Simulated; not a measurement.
The cost of calculations on NaH2

NaH2 has 3 atoms, and is taken here with a charge of +1 and with spin multiplicity 3, which need not be its ground state. A run at the CCSD(T)/cc-pVQZ level (119 basis functions) needed 2.6 s, on 1 thread of an Intel Xeon Platinum 8581C (Emerald Rapids).

No bond of normal length joins Na, H and H, which come within 3.96 Å. The geometry need not be a minimum. Single points, computed with an electronic-structure code. Each run used 1 thread of an Intel Xeon Platinum 8581C (Emerald Rapids).

Method   Basis                      Energy (hartree)  Correlation energy (hartree)  Wall time  Notes
PBE      cc-pVQZ (119 functions)    −162.97329        –                             1.1 s      unrestricted
B97M-V   cc-pVQZ (119 functions)    −163.05605        –                             3.1 s      unrestricted
r²SCAN   cc-pVQZ (119 functions)    −163.06431        –                             1.6 s      unrestricted
HF       cc-pVQZ (119 functions)    −162.67809        –                             0.39 s     unrestricted
B3LYP    cc-pVQZ (119 functions)    −163.10608        –                             1.1 s      unrestricted
PBE0     cc-pVQZ (119 functions)    −162.99233        –                             1.2 s      unrestricted
ωB97M-V  cc-pVQZ (119 functions)    −163.06645        –                             3.4 s      unrestricted
B2PLYP   cc-pVQZ (119 functions)    −162.97248        –                             1.7 s      5 frozen orbitals; unrestricted
MP2      def2-SVPD (34 functions)   −162.61372        0.00000                       0.15 s     5 frozen orbitals; restricted open-shell; also forces
RPA@PBE  cc-pVQZ (119 functions)    −162.71201        −0.03985                      1.7 s      5 frozen orbitals; unrestricted
CCSD(T)  cc-pVQZ (119 functions)    −162.67810        0.00000                       2.6 s      5 frozen orbitals; unrestricted
CCSDT    def2-mTZVP (20 functions)  −162.67029        0.00000                       0.30 s     5 frozen orbitals; unrestricted; density fitting; also forces

No ratio to PBE/cc-pVQZ is drawn for the higher levels, because of different settings or searches for a lower state.

The CCSD(T)/cc-pVQZ run was launched with:
    dft run in.yaml --threads 1 --pin off --events-out ev --progress --plain --max-ram 2393MiB

Times are wall-clock times, each measured once on a host shared with other jobs, which makes it rough. The times of the program are those of a development build of December 2026. Unless noted, its times include a search for a lower state from other starts. Results belong to these settings; their convergence is not shown here.
